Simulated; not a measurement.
# C2H7BSSi: results and run times by method

C2H7BSSi (SMILES CC1B[SiH2]S1) has 12 atoms, and is taken here as neutral and with spin multiplicity 1. A run at the CCSD(T)/def2-TZVPP level (275 basis functions) needed 4.7 min, on 4 threads of an Arm Neoverse N1. Every run below took under five minutes.

Neighbour distances include: Si–S 2.15 Å, C–S 1.86 Å, B–Si 2.01 Å, C–C 1.52 Å. Single points, run with an electronic-structure code. Hardware for each run: 4 threads of an Arm Neoverse N1.

| Method | Basis | Energy (hartree) | Correlation energy (hartree) | HOMO–LUMO gap (eV) | Dipole (D) | Wall time | Notes |
| --- | --- | --- | --- | --- | --- | --- | --- |
| PBE-D4 | def2-TZVPP (275 functions) | −792.52699 | – | 2.33 | 1.69 | 6.0 s | also forces |
| r²SCAN-D4 | def2-TZVPP (275 functions) | −792.87536 | – | 2.85 | 1.80 | 11 s | also forces |
| B3LYP-D4 | def2-TZVPP (275 functions) | −793.05971 | – | 4.03 | 1.77 | 11 s | also forces |
| PBE0-D4 | def2-TZVPP (275 functions) | −792.61021 | – | 4.45 | – | 7.0 s |  |
| ωB97X-V | def2-TZVPP (275 functions) | −792.86478 | – | 8.97 | – | 18 s |  |
| B2PLYP | def2-TZVPP (275 functions) | −792.64060 | – | – | – | 14 s | 13 frozen orbitals |
| MP2 | def2-QZVPP (521 functions) | −791.80761 | −0.78440 | – | – | 46 s | 13 frozen orbitals |
| CCSD(T) | def2-TZVPP (275 functions) | −791.82690 | −0.82832 | – | – | 4.7 min | 13 frozen orbitals |

With matching settings and hardware, r²SCAN-D4/def2-TZVPP took about 1.8 times as long as PBE-D4/def2-TZVPP, and B3LYP-D4/def2-TZVPP about 1.8 times. No ratio to PBE-D4/def2-TZVPP is drawn for the other higher levels, since the runs differ in settings.

The CCSD(T)/def2-TZVPP run was launched with `dft run in.yaml --threads 4 --pin off --events-out ev --progress --plain --max-ram 10444MiB`.

Times are wall-clock times, each measured once on a host shared with other jobs, which makes it rough. The times of the program are those of a development build of December 2026. Unless noted, its times include a search for a lower state from other starts. Results belong to these settings; their convergence is not shown here.
